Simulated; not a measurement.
# SiH5O at 12 levels of theory: results, times and hardware

SiH5O has 7 atoms, and is taken here as neutral and with spin multiplicity 2. A run at the CCSDT(Q)/cc-pVDZ level (57 basis functions) needed 12 s, on one NVIDIA H100 GPU and 2 threads of an AMD EPYC 7R13 (Zen 3).

Neighbour distances: Si–H 1.48 to 1.77 Å, O–H 0.97 Å. No bond of normal length joins SiH4 and HO, which come within 1.37 Å. The geometry need not be a minimum. Single points, computed with an electronic-structure code. Settings: cc-pVDZ (57 functions).

| Method | Energy (hartree) | Correlation energy (hartree) | Dipole (D) | Wall time | Hardware | Notes |
| --- | --- | --- | --- | --- | --- | --- |
| LDA | −365.84435 | – | – | 0.94 s | 1 thread, AMD EPYC 7R13 (Zen 3) | unrestricted |
| PBE | −367.36984 | – | – | 2.2 s | 1 thread, AMD EPYC 7R13 (Zen 3) | unrestricted |
| r²SCAN | −367.54261 | – | 1.81 | 5.5 s | 1 thread, AMD EPYC 7R13 (Zen 3) | unrestricted; also forces |
| HF | −366.59875 | – | – | 0.61 s | 1 thread, AMD EPYC 7R13 (Zen 3) | unrestricted |
| B3LYP | −367.63544 | – | – | 1.4 s | 1 thread, AMD EPYC 7R13 (Zen 3) | unrestricted |
| PBE0 | −367.39996 | – | 1.81 | 1.7 s | 1 thread, AMD EPYC 7R13 (Zen 3) | unrestricted; also forces |
| ωB97M-V | −367.53358 | – | 1.76 | 6.0 s | 1 thread, AMD EPYC 7R13 (Zen 3) | unrestricted; also forces |
| B2PLYP | −367.40195 | – | – | 1.9 s | 1 thread, AMD EPYC 7R13 (Zen 3) | 6 frozen orbitals; unrestricted |
| RPA@PBE | −367.11445 | −0.54985 | – | 4.0 s | 1 thread, AMD EPYC 7R13 (Zen 3) | 6 frozen orbitals; unrestricted |
| MRCISD+Q(3,3) | −366.93791 | – | – | 6.0 s | 1 × NVIDIA H100 + 2 threads, AMD EPYC 7R13 (Zen 3) | frozen core; restricted open-shell |
| CCSD(T) | −366.94204 | −0.34328 | – | 10 s | 1 thread, AMD EPYC 7R13 (Zen 3) | 6 frozen orbitals; unrestricted; also forces |
| CCSDT(Q) | −366.94390 | −0.34514 | – | 12 s | 1 × NVIDIA H100 + 2 threads, AMD EPYC 7R13 (Zen 3) | 6 frozen orbitals; unrestricted |

No ratio to PBE is drawn for the higher levels, because of different hardware or settings or searches for a lower state. CCSDT(Q) lies 1.86 millihartree below CCSD(T).

The CCSDT(Q) run was launched with `dft run in.yaml --threads 2 --pin off --events-out ev --progress --plain --max-ram 16896MiB --backend cuda --devices 0, --max-vram 18GiB`.

Each time is the wall time of a single run on a host shared with other jobs, which makes it rough. Other jobs may have used the GPU too. The program was a development build of December 2026, and later builds may differ in speed. Unless noted, its times include a search for a lower state from other starts. The results hold for the settings shown, and need not be converged.
